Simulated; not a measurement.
# What MP2 and CCSD(T) cost for C2HF2In

C2HF2In has 6 atoms, and is taken here as neutral and with spin multiplicity 1. A run at the CCSD(T)/def2-SVP level (87 basis functions) took 8.7 s, on 2 threads of an Arm Neoverse V1. Every run below took under ten seconds.

Neighbour distances: In–C 2.28 Å, C–F 1.33 to 1.35 Å, C–C 1.34 Å, C–H 1.10 Å. Single points, run with an electronic-structure code. Settings: core potential. Each run used 2 threads of an Arm Neoverse V1.

| Method | Basis | Energy (hartree) | Correlation energy (hartree) | Wall time | Notes |
| --- | --- | --- | --- | --- | --- |
| MP2 | def2-TZVPP (188 functions) | −465.54652 | −1.06923 | 4.5 s | 8 frozen orbitals |
| CCSD(T) | def2-SVP (87 functions) | −464.86534 | −0.73510 | 8.7 s | 8 frozen orbitals |

No cost ratio is given, since the runs differ in settings.

The CCSD(T)/def2-SVP run was launched with `dft run input.yaml --threads 2 --pin off --max-ram 5220MiB --events-out events.jsonl --progress --plain --runs-dir runs`.

Times are wall-clock times, each measured once on a host shared with other jobs, which makes it rough. The times of the program are those of a development build of December 2026. Unless noted, its times include a search for a lower state from other starts. The results hold for the settings shown, and need not be converged.
